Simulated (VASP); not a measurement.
# How long does r²SCAN take for AcCl2?

The system is a crystal of composition AcCl2. A run at the r²SCAN level (3 atoms, 8×8×8 k mesh) needed 6.6 min in VASP, with 1 MPI rank on an AMD EPYC (Zen 5). Every run below took under ten minutes.

Cell: 3 atoms, space group Fm-3m, edges of 5.038 Å, angles of 60°, 30.14 Å³ per atom. Single points with fields on a grid, run with VASP 6.6.1. Settings: an 8×8×8 k mesh; no spin polarisation.

| Method | Basis | Gap (eV) | Pressure (GPa) | Wall time | Hardware |
| --- | --- | --- | --- | --- | --- |
| LDA | PAW (Ac, Cl), 500 eV | none | −3.9 | 60 s | 1 MPI rank, Intel Xeon |
| PBE | PAW (Ac, Cl), 500 eV | none | 0.0 | 62 s | 1 MPI rank, Intel Xeon |
| r²SCAN | PAW (Ac, Cl), 800 eV | none | −0.5 | 6.6 min | 1 MPI rank, AMD EPYC (Zen 5) |

No ratio to PBE is drawn for r²SCAN, since the runs differ in hardware and settings. The time of r²SCAN includes a first step with PBE, which took 77 s.

Each step of the r²SCAN run was launched with `mpirun -np 1 vasp_std > vasp.out`.

Times are wall-clock times, each measured once on a shared host, where other jobs can slow it. Results belong to these settings; their convergence is not shown here.
